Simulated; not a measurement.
# What PBE and CCSD(T) cost for CH4OSiTe

CH4OSiTe (SMILES [TeH]C1O[SiH2]1) has 8 atoms, and is taken here as neutral and with spin multiplicity 1. A run at the CCSD(T)/def2-TZVPP level (210 basis functions) finished in 1.7 min, on 4 threads of an Arm Neoverse V1. Every run below took under five minutes.

Neighbour distances include: C–Te 2.13 Å, Si–O 1.67 Å, Si–C 1.80 Å, C–O 1.47 Å. Single points, run with an electronic-structure code. Settings: core potential. Each one ran with 4 threads of an Arm Neoverse V1.

| Method | Basis | Energy (hartree) | Correlation energy (hartree) | HOMO–LUMO gap (eV) | Dipole (D) | Wall time | Notes |
| --- | --- | --- | --- | --- | --- | --- | --- |
| PBE-D4 | def2-TZVPP (210 functions) | −672.99410 | – | 3.25 | 1.90 | 2.0 s | also forces |
| r²SCAN-D4 | def2-TZVPP (210 functions) | −673.29408 | – | 3.69 | 2.05 | 4.4 s | also forces |
| PBE0-D4 | def2-TZVPP (210 functions) | −673.03868 | – | 5.07 | – | 2.5 s |  |
| ωB97M-V | def2-TZVPP (210 functions) | −673.18060 | – | 8.95 | 2.17 | 10 s | also forces |
| ωB97X-V | def2-TZVPP (210 functions) | −673.17401 | – | 9.28 | – | 7.0 s |  |
| B2PLYP | def2-TZVPP (210 functions) | −672.89116 | – | – | – | 4.6 s | 11 frozen orbitals |
| MP2 | def2-QZVPP (386 functions) | −672.21306 | −1.18957 | – | – | 14 s | 11 frozen orbitals |
| CCSD(T) | def2-TZVPP (210 functions) | −672.03199 | −1.02546 | – | – | 1.7 min | 11 frozen orbitals |

At the same numerical settings on the same kind of machine, r²SCAN-D4/def2-TZVPP took about 2.2 times as long as PBE-D4/def2-TZVPP, and ωB97M-V/def2-TZVPP about 5.0 times. No ratio to PBE-D4/def2-TZVPP is drawn for the other higher levels, since the runs differ in settings.

The CCSD(T)/def2-TZVPP run was launched with `dft run in.yaml --threads 4 --pin off --events-out ev --progress --plain --max-ram 10444MiB`.

Times are wall-clock times, each measured once on a shared host, where other jobs can slow it. The times of the program are those of a development build of December 2026. Unless noted, its times include a search for a lower state from other starts. Results belong to these settings; their convergence is not shown here.
